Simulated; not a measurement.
# What PBE and revPBE0 cost for Li2UN2

The system is a periodic cell of composition Li2UN2. A run at the revPBE0 level (5 atoms, 4×4×2 k mesh) took 39 s, on 8 threads of an Arm Neoverse V1, building on an earlier run.

Cell: 5 atoms, edges of 3.611, 3.611 and 5.512 Å, angles of 90.3°, 89.7° and 120.9°, 12.33 Å³ per atom. Single points with forces, stress and populations, run with an electronic-structure code. Settings: a 4×4×2 k mesh; spin-polarised. Each one ran with 8 threads of an Arm Neoverse V1.

| Method | Basis | Gap (eV) | Pressure (GPa) | Largest force (eV/Å) | Net moment (μB) | Wall time | Notes |
| --- | --- | --- | --- | --- | --- | --- | --- |
| PBE | PAW, 420 eV | none | −7.6 | 0.483 | 2.00 | 1.6 s | also fields on a grid |
| revPBE0 | PAW, 420 eV | 2.45 | −3.9 | 0.424 | 2.00 | 39 s | started from an earlier run; also DOS and fields on a grid |
| r²SCAN0 | PAW, 500 eV | 3.06 | −5.1 | 0.389 | 2.00 | 31 s | started from an earlier run; also DOS |

No ratio to PBE is drawn for revPBE0 or r²SCAN0, since the runs differ in settings.

Starting cell: 5 atoms, edges of 3.526, 3.527 and 5.520 Å, angles of 90°, 89.4° and 120°, 11.89 Å³ per atom. Relaxation at fixed volume, computed with an electronic-structure code. Further output: populations. Settings: plane waves to 500 eV with PAW; an 8×8×4 k mesh; spin-polarised; started from an earlier run. r²SCAN+U (U = 1 eV on U) took 90 s on 8 threads of an Arm Neoverse N1. Result: no gap, net moment 2.00 μB.

The revPBE0 run was launched with `dft run input.yaml --threads 8 --pin off --max-ram 12288MiB --backend cpu --events-out ev --progress --plain --runs-dir out`.

Each time is the wall time of a single run on a shared host, where other jobs can slow it. The times of the program are those of a development build of December 2026. With spin, its times can include a search for a lower state. Gaps are read on the k mesh, which can miss the band edges. The 4×4×2 mesh is coarse, and a denser one would cost more. Some runs may not have reached the lowest state. Results belong to these settings; their convergence is not shown here.
